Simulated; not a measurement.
# Cd2N2H6 at 4 levels of theory: results, times and hardware

Cd2N2H6 has 10 atoms, and is taken here with a charge of +1 and with spin multiplicity 2. A run at the CCSD(T)/def2-SVP level (120 basis functions) needed 3.0 min, on 4 threads of an Arm Neoverse V2, building on an earlier run. Every run below took under five minutes.

Neighbour distances: Cd–Cd 3.39 Å, Cd–N 2.26 Å, Cd–H 1.69 Å, N–H 1.03 Å. Single points, computed with an electronic-structure code. Settings: unrestricted; no search from other starts; core potential; started from an earlier run. Hardware for each run: 4 threads of an Arm Neoverse V2.

| Method | Basis | Energy (hartree) | Correlation energy (hartree) | Wall time | Notes |
| --- | --- | --- | --- | --- | --- |
| PBE-D4 | def2-TZVP (178 functions) | −448.26446 | – | 3.2 s |  |
| r²SCAN-D4 | def2-TZVP (178 functions) | −448.44251 | – | 8.5 s |  |
| PBE0-D4 | def2-TZVP (178 functions) | −448.23578 | – | 7.0 s |  |
| CCSD(T) | def2-SVP (120 functions) | −446.79094 | −1.13598 | 3.0 min | 2 frozen orbitals |

No ratio to PBE-D4/def2-TZVP is drawn for r²SCAN-D4/def2-TZVP, PBE0-D4/def2-TZVP or CCSD(T)/def2-SVP, because of different settings or a start from an earlier run.

The CCSD(T)/def2-SVP run was launched with `dft run in.yaml --threads 4 --pin off --events-out ev --progress --plain --max-ram 3916MiB`.

Each time is the wall time of a single run on a shared host, where other jobs can slow it. The program was a development build of December 2026, and later builds may differ in speed. Results belong to these settings; their convergence is not shown here.
